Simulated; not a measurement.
# C8H7ClO2: results and run times by method

C8H7ClO2 has 18 atoms, and is taken here with a charge of +1 and with spin multiplicity 2. A run at the ωB97M-V/ANO-RCC-VTZP level (432 basis functions) finished in 19 s, on one NVIDIA H100 GPU and 4 threads of an AMD EPYC 7R13 (Zen 3).

Neighbour distances: C–Cl 1.79 Å, C–O 1.19 to 1.41 Å, C–C 1.37 to 1.47 Å, C–H 1.08 to 1.09 Å. Single points, run with an electronic-structure code. Settings: unrestricted. Each one ran with one NVIDIA H100 GPU and 4 threads of an AMD EPYC 7R13 (Zen 3).
- B3LYP5 (x2c-TZVPPall, 450 functions; scalar-relativistic): 7.0 s; energy −920.92677 hartree
- ωB97M-V (ANO-RCC-VTZP, 432 functions; also forces): 19 s; energy −921.05240 hartree
- ωB97X (def2-TZVPD, 485 functions; also forces): 19 s; energy −919.45194 hartree

No ratio to B3LYP5/x2c-TZVPPall is drawn for ωB97M-V/ANO-RCC-VTZP or ωB97X/def2-TZVPD, since the runs differ in settings.

The ωB97M-V/ANO-RCC-VTZP run was launched with `dft run in.yaml --threads 4 --pin off --events-out ev --progress --plain --max-ram 46080MiB --backend cuda --devices 0, --max-vram 37GiB`.

Times are wall-clock times, each measured once on a shared host, where other jobs can slow it. Other jobs may have used the GPU too. The program was a development build of December 2026, and later builds may differ in speed. Unless noted, its times include a search for a lower state from other starts. Results belong to these settings; their convergence is not shown here.
